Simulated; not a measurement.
# The cost of calculations on Li63CrO32

The system is a supercell of composition Li63CrO32 with a charge of +1 per cell. A run at the HSE06 level (96 atoms, 1×1×1 shifted k mesh) finished in 4.1 min, on 7 threads of an Arm Neoverse V2.

Cell: 96 atoms, edges of 9.160 Å, angles of 90°, 8.01 Å³ per atom. Single point with forces, populations and analysis of states, computed with an electronic-structure code. Settings: plane waves to 420 eV with PAW; a 1×1×1 shifted k mesh; no spin polarisation; symmetry off. HSE06 took 4.1 min on 7 threads of an Arm Neoverse V2. Result: gap 3.17 eV, largest force 0.291 eV/Å.

Starting cell: 96 atoms, edges of 9.160 Å, angles of 90°, 8.01 Å³ per atom. Its atoms' positions may differ from those above. Relaxation of the atoms, computed with an electronic-structure code. Further output: populations. Settings: plane waves to 420 eV with PAW; a 1×1×1 shifted k mesh; spin-polarised; symmetry off. PBEsol took 7.3 s on one NVIDIA GB200 GPU and 8 threads of an Arm Neoverse V2. Result: gap 0.23 eV, net moment 4.00 μB.

The HSE06 run was launched with `dft run in.yaml --threads 7 --pin off --max-ram 13300MiB --runs-dir r --events-out ev --progress --plain`.

Each time is the wall time of a single run on a shared host, where other jobs can slow it. Other jobs may have used the GPU too. The times of the program are those of a development build of December 2026. With spin, its times can include a search for a lower state. Gaps lie between the cell's highest filled and lowest empty level on the k mesh. The results hold for the settings shown, and need not be converged.
